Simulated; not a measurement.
# How long does HSE06 take for InAl3Bi4?

The system is a crystal of composition InAl3Bi4. A run at the HSE06 level (8 atoms, 4×4×4 k mesh) took 2.5 min, on one NVIDIA H100 GPU and 2 threads of an AMD EPYC 7R13 (Zen 3).

Cell: 8 atoms, space group I-42m, edges of 7.913 Å, angles of 131.8°, 131.8° and 70.5°, 33.72 Å³ per atom. Single points with forces, stress and bands on a path, run with an electronic-structure code. Settings: no spin polarisation.

| Method | Basis | k mesh | Gap (eV) | Pressure (GPa) | Largest force (eV/Å) | Wall time | Hardware | Notes |
| --- | --- | --- | --- | --- | --- | --- | --- | --- |
| PBE | PAW, 420 eV | 6×6×6 | none | 1.3 | 0.043 | 31 s | 2 threads, AMD EPYC 7R13 (Zen 3) |  |
| r²SCAN | PAW, 500 eV | 6×6×6 | none | 0.0 | 0.002 | 32 s | 2 threads, AMD EPYC 7R13 (Zen 3) | also fields on a grid |
| HSE06 | PAW, 420 eV | 4×4×4 | none | −0.2 | 0.007 | 2.5 min | 1 × NVIDIA H100 + 2 threads, AMD EPYC 7R13 (Zen 3) |  |

No ratio to PBE is drawn for r²SCAN or HSE06, since the runs differ in hardware or settings.

Starting cell: 8 atoms, space group I-42m, edges of 8.002 Å, angles of 131.8°, 131.8° and 70.5°, 34.86 Å³ per atom. Relaxation of cell and atoms, computed with an electronic-structure code. Further output: fields on a grid. Settings: plane waves to 500 eV with PAW; a 6×6×6 k mesh; no spin polarisation. r²SCAN took 2.1 min on 2 threads of an AMD EPYC 7R13 (Zen 3). Result: relaxed volume 33.72 Å³/atom, no gap.

The r²SCAN (relaxation) run was launched with `dft run input.yaml --threads 2 --pin off --max-ram 18432MiB --backend cpu --events-out ev --progress --plain --runs-dir out`.

Times are wall-clock times, each measured once on a host shared with other jobs, which makes it rough. Other jobs may have used the GPU too. The times of the program are those of a development build of December 2026. The results hold for the settings shown, and need not be converged.
